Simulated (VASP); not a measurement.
# Hf (Im-3m) in VASP: further runs, part 2 of 2

VASP 6.6.1.

**3. Elastic constants, LDA**

The input, INCAR:

```
  ALGO = Normal
  EDIFF = 1E-8
  ENCUT = 600
  IBRION = 6
  ISIF = 3
  ISMEAR = -1
  LASPH = True
  LCHARG = False
  LREAL = False
  LWAVE = False
  NELM = 60
  NFREE = 2
  NSW = 1
  POTIM = 0.015
  PREC = Accurate
  SIGMA = 0.05
```

The input, KPOINTS:

```
k-points
0
Gamma
  7 7 7
```

The input, POSCAR:

```
Hf
1.0
   -1.8050000000      1.8050000000      1.8050000000
    1.8050000000     -1.8050000000      1.8050000000
    1.8050000000      1.8050000000     -1.8050000000
Hf
1
Direct
    0.0000000000      0.0000000000      0.0000000000
```

Potentials or basis: VASP PAW LDA potentials, release 64 (Hf_pv).

On the command line:

```sh
$ cat potpaw_LDA.64/Hf_pv/POTCAR > POTCAR
$ mpirun -np 1 vasp_std > vasp.out
```

OUTCAR:

```text
EDIFF = 1E-8
   ENCUT = 600
   IBRION = 6
   ISIF = 3
   ISMEAR = -1
   LASPH = True
   LREAL = False
   NELM = 60
   NFREE = 2
   NSW = 1
   POTIM = 0.015
   PREC = Accurate

 ion  position               nearest neighbor table
   1  0.000  0.000  0.000-

  LATTYP: Found a body centered cubic cell.
 ALAT       =     3.6100000000

  Lattice vectors:

 A1 = (  -1.8050000000,   1.8050000000,   1.8050000000)
 A2 = (   1.8050000000,  -1.8050000000,   1.8050000000)
 A3 = (   1.8050000000,   1.8050000000,  -1.8050000000)

Analysis of symmetry for initial positions (statically):
=====================================================================
 Subroutine PRICEL returns:
 Original cell was already a primitive cell.

 Routine SETGRP: Setting up the symmetry group for a
 body centered cubic supercell.

 Subroutine GETGRP returns: Found 48 space group operations
 (whereof 48 operations were pure point group operations)
 out of a pool of 48 trial point group operations.

The static configuration has the point symmetry O_h .

Analysis of symmetry for dynamics (positions and initial velocities):
=====================================================================
 Subroutine PRICEL returns:
 Original cell was already a primitive cell.

 Routine SETGRP: Setting up the symmetry group for a
 body centered cubic supercell.

 Subroutine GETGRP returns: Found 48 space group operations
 (whereof 48 operations were pure point group operations)
 out of a pool of 48 trial point group operations.

The dynamic configuration has the point symmetry O_h .

 Subroutine INISYM returns: Found 48 space group operations
 (whereof 48 operations are pure point group operations),
 and found     1 'primitive' translations

----------------------------------------------------------------------------------------

                                     Primitive cell

  volume of cell :      23.5229

  direct lattice vectors                    reciprocal lattice vectors
    -1.805000000  1.805000000  1.805000000     0.000000000  0.277008310  0.277008310
     1.805000000 -1.805000000  1.805000000     0.277008310  0.000000000  0.277008310
     1.805000000  1.805000000 -1.805000000     0.277008310  0.277008310  0.000000000

  length of vectors
     3.126351708  3.126351708  3.126351708     0.391748909  0.391748909  0.391748909

  position of ions in fractional coordinates (direct lattice)
     0.000000000  0.000000000  0.000000000

  ion indices of the primitive-cell ions
   primitive index   ion index
                 1           1

----------------------------------------------------------------------------------------

 KPOINTS: k-points
[... 114 lines left out ...]

  energy without entropy =      -10.39171052  energy(sigma->0) =      -10.40123195

------------------------ aborting loop because EDIFF is reached ----------------------------------------

  FORCE on cell =-STRESS in cart. coord.  units (eV):
  Direction    XX          YY          ZZ          XY          YZ          ZX
  --------------------------------------------------------------------------------------
  -------------------------------------------------------------------------------------
  Total       -1.6782391     -1.6782391     -1.6782391      0.0000000     -0.0000000      0.0000000
  in kB     -114.3069959   -114.3069959   -114.3069959      0.0000000     -0.0000000      0.0000000
  external PRESSURE =    -114.3069959 kB  Pullay stress =       0.0000000 kB
[... 86 lines left out ...]
  FREE ENERGIE OF THE ION-ELECTRON SYSTEM (eV)
  ---------------------------------------------------
  free  energy   TOTEN  =       -10.4345148754 eV

  energy  without entropy=      -10.4146411069  energy(sigma->0) =      -10.42457799

[... ionic steps 4 to 12 ...]

--------------------------------------- Ionic step       13  -------------------------------------------

 number of electron       9.9999999 magnetization

------------------------ aborting loop because EDIFF is reached ----------------------------------------
[... 65 lines left out ...]
--------------------------------------- Ionic step       15  -------------------------------------------

 number of electron      10.0000000 magnetization

 Free energy of the ion-electron system (eV)
  ---------------------------------------------------
  ext. energy  EPLUGINS =         0.00000000
  ---------------------------------------------------
  free energy    TOTEN  =       -10.41075413 eV

  energy without entropy =      -10.39171121  energy(sigma->0) =      -10.40123267

 E-fermi :   4.0983     XC(G=0): -11.2489

 val. band max:        4.0082806345   @ k =  -0.4286   0.4286   0.1429
 cond. band min:       4.1175225226   @ k =  -0.4286  -0.4286   0.1429
 fundamental gap:      0.1092418881
 Fermi energy:         4.0982907073

 k-point     1 :       0.0000    0.0000    0.0000
  band No.  band energies     occupation
      1     -25.7863      2.00000
      2     -25.7863      2.00000
      3     -25.7863      2.00000
      4      -2.7013      2.00000
      5       5.4914      0.00000
      6       5.4914      0.00000
      7       5.4914      0.00000
      8       8.1404      0.00000
      9       8.1404      0.00000
[... 254 lines left out ...]
  FREE ENERGIE OF THE ION-ELECTRON SYSTEM (eV)
  ---------------------------------------------------
  free  energy   TOTEN  =       -10.4107541278 eV

  energy  without entropy=      -10.3917112100  energy(sigma->0) =      -10.40123267

 INTERNAL STRAIN TENSORS FROM STRAINED CELLS
 ============================================

 INTERNAL STRAIN TENSOR FOR ION    1 for displacements in x,y,z  (eV/Angst):
          X           Y           Z          XY          YZ          ZX
  --------------------------------------------------------------------------------
  x    -0.00000     0.00000     0.00000     0.00000     0.00000     0.00000
  y     0.00000    -0.00000    -0.00000    -0.00000     0.00000    -0.00000
  z     0.00000     0.00000     0.00000     0.00000    -0.00000     0.00000

 INTERNAL STRAIN TENSORS FROM DISPLACED ATOMS
 ============================================

 INTERNAL STRAIN TENSOR FOR ION    1 for displacements in x,y,z  (eV/Angst):
          X           Y           Z          XY          YZ          ZX
  --------------------------------------------------------------------------------
  x     0.00000     0.00000     0.00000     0.00000     0.00000     0.00000
  y     0.00000     0.00000     0.00000     0.00000     0.00000     0.00000
  z     0.00000     0.00000     0.00000     0.00000     0.00000     0.00000

 Eigenvectors and eigenvalues of the dynamical matrix
 ----------------------------------------------------

   1 f/i=    0.000000 THz     0.000000 2PiTHz    0.000000 cm-1     0.000000 meV
             X         Y         Z           dx          dy          dz
      0.000000  0.000000  0.000000     0.813733   -0.581238    0.000000

   2 f/i=    0.000000 THz     0.000000 2PiTHz    0.000000 cm-1     0.000000 meV
             X         Y         Z           dx          dy          dz
      0.000000  0.000000  0.000000    -0.581238   -0.813733    0.000000

   3 f/i=    0.000000 THz     0.000000 2PiTHz    0.000000 cm-1     0.000000 meV
             X         Y         Z           dx          dy          dz
      0.000000  0.000000  0.000000     0.000000    0.000000    1.000000

--------------------------------------------------------------------------------------------------------

 ELASTIC MODULI CONTR FROM IONIC RELAXATION (kBar)
 Direction    XX          YY          ZZ          XY          YZ          ZX
 --------------------------------------------------------------------------------
 XX           0.0000      0.0000      0.0000      0.0000      0.0000      0.0000
 YY           0.0000      0.0000      0.0000      0.0000      0.0000      0.0000
 ZZ           0.0000      0.0000      0.0000      0.0000      0.0000      0.0000
 XY           0.0000      0.0000      0.0000      0.0000      0.0000      0.0000
 YZ           0.0000      0.0000      0.0000      0.0000      0.0000      0.0000
 ZX           0.0000      0.0000      0.0000      0.0000      0.0000      0.0000
 --------------------------------------------------------------------------------

 TOTAL ELASTIC MODULI (kBar)
 Direction    XX          YY          ZZ          XY          YZ          ZX
 --------------------------------------------------------------------------------
 XX         920.3463    907.4169    907.4169     -0.0000     -0.0000     -0.0000
 YY         907.4169    920.3463    907.4169      0.0000     -0.0000     -0.0000
 ZZ         907.4169    907.4169    920.3463      0.0000      0.0000     -0.0000
 XY          -0.0000      0.0000      0.0000    412.6025     -0.0000      0.0000
 YZ          -0.0000     -0.0000      0.0000     -0.0000    412.6025      0.0000
 ZX          -0.0000     -0.0000     -0.0000      0.0000      0.0000    412.6025
 --------------------------------------------------------------------------------
```

OSZICAR:

```text
N       E                     dE             d eps       ncg     rms          rms(c)
DAV:   1     0.826275982984E+01    0.82628E+01   -0.65798E+03   360   0.115E+03
DAV:   2    -0.105934466472E+02   -0.18856E+02   -0.18421E+02   542   0.144E+02
DAV:   3    -0.108252835942E+02   -0.23184E+00   -0.23099E+00   446   0.129E+01
[... 163 lines left out ...]
DAV:   3    -0.104107939692E+02    0.17752E-03   -0.78749E-04   432   0.297E-01    0.267E-02
DAV:   4    -0.104107541450E+02    0.39824E-04   -0.14964E-04   386   0.117E-01    0.560E-03
DAV:   5    -0.104107541783E+02   -0.33326E-07   -0.51963E-06   385   0.227E-02    0.148E-03
DAV:   6    -0.104107541340E+02    0.44295E-07   -0.17572E-07   410   0.400E-03    0.334E-04
DAV:   7    -0.104107541278E+02    0.62465E-08   -0.88886E-09   260   0.966E-04
  15 F= -.10410754E+02 E0= -.10401233E+02  d E =-.190429E-01
```

stdout:

```text
POSCAR found type information on POSCAR Hf
 POSCAR found :  1 types and       1 ions
 scaLAPACK will be used
 LDA part: xc-table for (Slater(with rela. corr.)+CA(PZ))
 , standard interpolation
 POSCAR, INCAR and KPOINTS ok, starting setup
 FFT: planning ... GRIDC
 FFT: planning ... GRID_SOFT
 FFT: planning ... GRID
 WAVECAR not read
 entering main loop
 Found     1 degrees of freedom:
 Adding 6 more for cell shape distortion
 Finite differences POTIM= 0.01500 DOF=   7
 bond charge predicted
 Finite differences progress:
 bond charge predicted
 Finite differences progress:
 bond charge predicted
 Finite differences progress:
 bond charge predicted
 Finite differences progress:
 bond charge predicted
 Finite differences progress:
 bond charge predicted
 Finite differences progress:
 bond charge predicted
 Finite differences progress:
 bond charge predicted
 Finite differences progress:
 bond charge predicted
 Finite differences progress:
 bond charge predicted
 Finite differences progress:
 bond charge predicted
 Finite differences progress:
 bond charge predicted
 Finite differences progress:
 bond charge predicted
 Finite differences progress:
 bond charge predicted
 Finite differences progress:
```

Wall time 2.5 min (1 thread of Intel Xeon Platinum 8259CL at 2.50GHz (Skylake/Cascade Lake), shared host); peak memory 0.19 GiB.

Results:

* Elastic constants C11, C12, C44: 81, 79, 41 GPa
* Voigt bulk modulus: 80 GPa

Elastic tensor in Voigt notation (GPa, in the Cartesian axes of the cell as first typed):
```
81 79 79  0  0  0
79 81 79  0  0  0
79 79 81  0  0  0
 0  0  0 41  0  0
 0  0  0  0 41  0
 0  0  0  0  0 41
```

Clamped-ion elastic tensor (GPa):
```
81 79 79  0  0  0
79 81 79  0  0  0
79 79 81  0  0  0
 0  0  0 41  0  0
 0  0  0  0 41  0
 0  0  0  0  0 41
```

Note on the elastic constants: the cell is under a tension of 11.4 GPa (a pressure of −11.4 GPa), the mean of the first three numbers on OUTCAR's first "in kB" line. By convention, VASP's IBRION = 6 tables give the curvature of the energy in logarithmic strain, while the moduli and stability follow from the slopes of stress against strain. In a stressed cell the two differ by the pressure in the nine constants of the upper-left block (C11, C12, …, C33). So 11.4 GPa was taken from those nine, and the others, such as C44, are unchanged. That makes C11 81 GPa in place of 92, and the Voigt bulk modulus 80 GPa in place of 91. The table in the OUTCAR excerpt is as VASP printed it.

Caveat: the cell is under stress, which shifts elastic constants. Spin-orbit coupling is left out, which matters for the levels of Hf.

**4. Elastic constants, PBE**

The input, INCAR:

```
SYSTEM = Hf
PREC = Accurate
ENCUT = 600
EDIFF = 1E-8
ISMEAR = -1
SIGMA = 0.05
LREAL = .False.
LASPH = .True.
NELM = 60
ALGO = Fast
ISIF = 3
LWAVE = .False.
LCHARG = .False.
GGA = PE
IBRION = 6
NFREE = 2
POTIM = 0.015
NSW = 1
```

The input, KPOINTS:

```
regular mesh
0
Gamma
  7 7 7
  0 0 0
```

POSCAR is that of step 3.

Potentials or basis: VASP PAW PBE potentials, release 64 (Hf_pv).

On the command line:

```sh
$ cat potpaw_PBE.64/Hf_pv/POTCAR > POTCAR
$ mpirun -np 1 vasp_std > vasp.out
```

Run time: 3.6 min. Hardware: 1 thread of Intel Xeon Platinum 8259CL at 2.50GHz (Skylake/Cascade Lake), shared host; peak memory 0.2 GiB.

It converged, with:

| Item | Value |
| --- | --- |
| Elastic constants C11, C12, C44 | 103, 92, 60 GPa |
| Voigt bulk modulus | 95 GPa |

Elastic tensor in Voigt notation (GPa, in the Cartesian axes of the cell as first typed):
```
103  92  92   0   0   0
 92 103  92   0   0   0
 92  92 103   0   0   0
  0   0   0  60   0   0
  0   0   0   0  60   0
  0   0   0   0   0  60
```

Clamped-ion elastic tensor (GPa):
```
103  92  92   0   0   0
 92 103  92   0   0   0
 92  92 103   0   0   0
  0   0   0  60   0   0
  0   0   0   0  60   0
  0   0   0   0   0  60
```

Note on the elastic constants: here the cell is under a tension of 4.3 GPa (a pressure of −4.3 GPa), so 4.3 GPa was taken from the nine constants of the upper-left block (C11, C12, …, C33). That makes C11 103 GPa in place of 107, and the Voigt bulk modulus 95 GPa in place of 100.

Caveat: the cell is under stress, which shifts elastic constants. The run has no spin-orbit coupling, so splittings on Hf are missing.

**5. Optimise, LAK**

The input, INCAR:

```
SYSTEM = Hf
METAGGA = LAK
ISMEAR = 1
SIGMA = 0.1
LWAVE = .False.
LCHARG = .False.
ISIF = 2
PREC = Accurate
LASPH = .True.
LREAL = .False.
ALGO = Normal
EDIFF = 1E-6
NELM = 120
GGA_COMPAT = .False.
ENCUT = 440
LMIXTAU = .True.
```

The input, KPOINTS:

```
k-points
0
Gamma
  13 13 13
```

POSCAR is that of step 4.

Potentials or basis: VASP PAW PBE potentials, release 64 (Hf_pv).

On the command line:

```sh
$ cat potpaw_PBE.64/Hf_pv/POTCAR > POTCAR
$ mpirun -np 1 vasp_std > vasp.out
```

It took 7.9 min on 1 thread of AMD EPYC 7R43 (Zen 3), shared host.

Caveat: the PAW data sets were made with another functional, which shifts forces and pressure a little. Spin-orbit coupling is left out, which matters for the levels of Hf.

**6. Density of states, AM05**

POSCAR is that of step 5.

The input, INCAR.step1:

```
SYSTEM = Hf
GGA = AM ; ISMEAR = 1
SIGMA = 0.1 ; LWAVE = .FALSE.
LCHARG = .TRUE. ; NBANDS = 19
PREC = Accurate ; LASPH = .TRUE.
LREAL = .FALSE. ; ALGO = Normal
EDIFF = 1E-6 ; NELM = 120
GGA_COMPAT = .FALSE. ; ENCUT = 250
LMAXMIX = 4
```

The input, KPOINTS.step1:

```
k-points
0
Gamma
  12 12 12
```

The input, INCAR.step2:

```
SYSTEM = Hf
GGA = AM ; ISMEAR = -5
LWAVE = .FALSE. ; LCHARG = .FALSE.
NBANDS = 19 ; PREC = Accurate
LASPH = .TRUE. ; LREAL = .FALSE.
ALGO = Normal ; EDIFF = 1E-6
NELM = 120 ; GGA_COMPAT = .FALSE.
ENCUT = 250 ; LMAXMIX = 4
NEDOS = 2001 ; LORBIT = 11
EMIN = -12.8632 ; EMAX = 12.1368
ICHARG = 11
```

The input, KPOINTS.step2:

```
Automatic mesh
0
Gamma
  14 14 14
  0 0 0
```

Potentials or basis: VASP PAW PBE potentials, release 64 (Hf_pv).

On the command line:

```sh
$ cat potpaw_PBE.64/Hf_pv/POTCAR > POTCAR
$ cp INCAR.step1 INCAR
$ cp KPOINTS.step1 KPOINTS
$ mpirun -np 1 vasp_std > vasp.out
$ cp INCAR.step2 INCAR
$ cp KPOINTS.step2 KPOINTS
$ mpirun -np 1 vasp_std > vasp.out
```

Run time: 6.8 s. Hardware: 1 thread of Intel Xeon 6975P-C (Granite Rapids), shared host; peak memory 0.12 GiB.

Results (log left out):

```yaml
Band_gap_on_the_k_mesh: none (metal or under the smearing width)
Valence_electrons_inside_the_program's_atomic_spheres: Hf 8.24
Density_of_states_at_the_Fermi_level: 1.82 states/eV/atom
```

Levels at points of the mesh, in eV from the Fermi level:
```csv
k point,band 3,band 4,band 5,band 6,band 7,band 8
"(0.00, 0.00, 0.00)",-30.02,-6.89,1.48,1.48,1.48,4.13
"(0.50, 0.00, 0.00)",-30.02,-3.23,-0.42,0.89,3.93,4.88
"(0.50, 0.50, 0.50)",-30.51,-2.36,-2.36,6.41,6.41,6.41
```

States per cell in windows of 0.5 eV (zero at the Fermi level; states under -8 eV left out):
```csv
from (eV),total,Hf1_d,Hf1_p,Hf1_s
-8.0,0.00,0.00,0.00,0.00
-7.5,0.00,0.00,0.00,0.00
-7.0,0.01,0.00,0.00,0.00
-6.5,0.03,0.00,0.00,0.01
-6.0,0.05,0.00,0.00,0.02
-5.5,0.07,0.00,0.01,0.02
-5.0,0.09,0.00,0.01,0.03
-4.5,0.12,0.01,0.01,0.03
-4.0,0.16,0.02,0.02,0.04
-3.5,0.28,0.06,0.03,0.06
-3.0,0.34,0.09,0.03,0.06
-2.5,0.39,0.13,0.04,0.05
-2.0,0.47,0.20,0.04,0.03
-1.5,0.21,0.10,0.02,0.01
-1.0,0.61,0.31,0.08,0.00
-0.5,1.15,0.61,0.16,0.00
0.0,1.00,0.50,0.17,0.01
0.5,0.55,0.33,0.05,0.00
1.0,0.29,0.20,0.01,0.00
1.5,0.12,0.08,0.01,0.00
2.0,0.29,0.19,0.02,0.01
2.5,0.43,0.29,0.03,0.01
3.0,0.53,0.38,0.03,0.01
3.5,0.69,0.53,0.03,0.01
4.0,0.64,0.50,0.02,0.01
4.5,1.59,1.27,0.06,0.04
5.0,0.43,0.30,0.06,0.01
5.5,0.28,0.18,0.05,0.01
6.0,0.25,0.17,0.03,0.02
6.5,0.29,0.19,0.04,0.02
7.0,0.40,0.24,0.07,0.05
7.5,0.26,0.13,0.04,0.05
```

Caveat: the cutoff is under 1.25 times the usual one of these potentials, so pressure, stress and relaxed cells hold a basis-set (Pulay) error; the PAW data sets were made with another functional, which shifts forces and pressure a little; tetrahedron occupations give inexact forces and stress in metals. Spin-orbit coupling is left out, which matters for the levels of Hf.
